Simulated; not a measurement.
# Timings for C2H3Br: PBE, CCSD(T) and more

C2H3Br (SMILES Br.C#C) has 6 atoms, and is taken here as neutral and with spin multiplicity 1. A run at the CCSD(T)/def2-TZVPPD level (182 basis functions) needed 50 s, on 2 threads of an Intel Xeon Platinum 8259CL (Cascade Lake). Every run below took under a minute.

Neighbour distances: C–C 1.20 Å, Br–H 1.43 Å, C–H 1.07 Å. No bond of normal length joins HBr and C2H2, which come within 2.39 Å. Single points, computed with an electronic-structure code. Each one ran with 2 threads of an Intel Xeon Platinum 8259CL (Cascade Lake).

| Method | Basis | Energy (hartree) | Correlation energy (hartree) | HOMO–LUMO gap (eV) | Wall time | Notes |
| --- | --- | --- | --- | --- | --- | --- |
| PBE-D4 | def2-TZVPPD (182 functions) | −2651.62883 | – | – | 2.1 s |  |
| revPBE-D4 | def2-TZVPPD (182 functions) | −2651.89009 | – | – | 2.4 s |  |
| B97M-V | def2-TZVPPD (182 functions) | −2651.65997 | – | – | 7.5 s |  |
| r²SCAN-D4 | def2-TZVPPD (182 functions) | −2652.05458 | – | – | 3.7 s |  |
| HF | STO-3G (31 functions) | −2621.08211 | – | – | 0.15 s |  |
| B3LYP-D4 | def2-TZVPPD (182 functions) | −2652.16307 | – | – | 3.5 s |  |
| PBE0-D4 | def2-TZVPPD (182 functions) | −2651.72314 | – | 8.47 | 3.1 s |  |
| ωB97M-V | def2-TZVPPD (182 functions) | −2651.93927 | – | – | 8.5 s |  |
| B2PLYP | def2-TZVPPD (182 functions) | −2651.67170 | – | – | 6.5 s | 11 frozen orbitals |
| MP2 | def2-QZVPPD (323 functions) | −2650.84706 | −0.94018 | – | 19 s | 11 frozen orbitals |
| CCSD(T) | def2-TZVPPD (182 functions) | −2650.50495 | −0.65036 | – | 50 s | 11 frozen orbitals |

On like hardware and at like settings, ωB97M-V/def2-TZVPPD took about 4.0 times as long as PBE-D4/def2-TZVPPD, B2PLYP/def2-TZVPPD about 3.1 times and CCSD(T)/def2-TZVPPD about 24 times. No ratio to PBE-D4/def2-TZVPPD is drawn for MP2/def2-QZVPPD, since the runs differ in settings.

The CCSD(T)/def2-TZVPPD run was launched with `dft run in.yaml --threads 2 --pin off --events-out ev --progress --plain --max-ram 5222MiB`.

Each time is the wall time of a single run on a shared host, where other jobs can slow it. The program was a development build of December 2026, and later builds may differ in speed. Unless noted, its times include a search for a lower state from other starts. The results hold for the settings shown, and need not be converged.
